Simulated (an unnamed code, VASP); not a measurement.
# What r²SCAN cost for Pt2AgCu

The system is a crystal of composition Pt2AgCu. A relaxation of the atoms at the r²SCAN level (4 atoms, 6×6×4 k mesh) needed 1.9 min in the unnamed code, on 2 threads of an AMD EPYC 7R43 (Zen 3), building on an earlier run.

Starting cell: 4 atoms, space group C2/m, edges of 3.067, 3.654 and 6.412 Å, angles of 73.7°, 90° and 114.8°, 15.51 Å³ per atom. Relaxation of the atoms, run with the unnamed code. Further output: DOS, Bader charges, populations and fields on a grid. Settings: plane waves to 500 eV with PAW; a 6×6×4 k mesh; no spin polarisation; started from an earlier run. r²SCAN took 1.9 min on 2 threads of an AMD EPYC 7R43 (Zen 3). Result: no gap.

Another cell: 4 atoms, space group C2/m, edges of 3.053, 3.638 and 6.384 Å, angles of 73.7°, 90° and 114.8°, 15.30 Å³ per atom. Single point with forces and stress, run with VASP 6.6.1. Settings: plane waves to 600 eV with PAW (Ag, Cu, Pt); a 7×7×3 k mesh; no spin polarisation; PBE+U (U = 6 eV on Ag). Result: no gap, pressure 69.6 GPa, largest force 11.691 eV/Å.

The forces show that the atoms are well away from equilibrium.

The r²SCAN run was launched with `dft run input.yaml --threads 2 --pin off --max-ram 2560MiB --backend cpu --events-out ev --progress --plain --runs-dir out`.

Each time is the wall time of a single run on a shared host, where other jobs can slow it. The times of the unnamed code are those of a development build of December 2026. Results belong to these settings; their convergence is not shown here.
